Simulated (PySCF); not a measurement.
Timings for C9H10O3: BP86 and PBE0

C9H10O3 (SMILES COC(=O)c1ccc(OC)cc1) has 22 atoms, and is taken here as neutral and with spin multiplicity 1. A run at the PBE0/def2-SVP level (218 basis functions) took 20 s in PySCF, on 1 thread of an Arm Neoverse V1. Every run below took under five minutes.

Neighbour distances: C–O 1.21 to 1.42 Å, C–C 1.37 to 1.48 Å, C–H 1.08 to 1.09 Å. Single point, computed with PySCF 2.14.0 (with in-house routines). Settings: def2-SVP (218 functions); density fitting. PBE0 took 20 s on 1 thread of an Arm Neoverse V1. Result: energy −573.58588 hartree, HOMO–LUMO gap 5.74 eV, dipole 1.89 D.

The geometry is the same as above. NMR calculation, run with PySCF 2.14.0 (with in-house routines). Settings: cc-pVDZ (218 functions); density fitting. BP86 took 82 s on 1 thread of an Arm Neoverse V1. Result: mean C shielding 82.0 ppm, mean H shielding 26.43 ppm, HOMO–LUMO gap 3.85 eV.

Times are wall-clock times, each measured once on a host shared with other jobs, which makes it rough. The results hold for the settings shown, and need not be converged.
